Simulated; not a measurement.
# What PBE and PBE0 cost for BH3

BH3 has 4 atoms, and is taken here as neutral and with spin multiplicity 1. A geometry optimisation at the PBE0-D4/def2-SVP level (29 basis functions) took 3.9 s, on 1 thread of an Arm Neoverse V2. Every run below took under ten seconds.

Neighbour distances at the start: B–H 1.25 Å, H–H 0.72 Å. No bond of normal length joins BH and H2, which come within 2.27 Å. Geometry optimisation, run with an electronic-structure code. Settings: def2-SVP (29 functions). PBE0-D4 took 3.9 s on 1 thread of an Arm Neoverse V2. Result: energy −26.53570 hartree.

Neighbour distances at the start: B–H 1.25 Å, H–H 0.72 Å. No bond of normal length joins BH and H2, which come within 2.25 Å. Geometry optimisation, run with an electronic-structure code. Settings: def2-TZVP (49 functions). PBE-D4 took 5.5 s on 1 thread of an Arm Neoverse V2. Result: energy −26.55295 hartree.

The PBE0-D4/def2-SVP run was launched with `dft run input.yaml --threads 1 --pin off --max-ram 2048MiB --backend cpu --events-out ev --progress --plain --runs-dir out`.

Times are wall-clock times, each measured once on a host shared with other jobs, which makes it rough. The times of the program are those of a development build of December 2026. Unless noted, its times include a search for a lower state from other starts. Results belong to these settings; their convergence is not shown here.
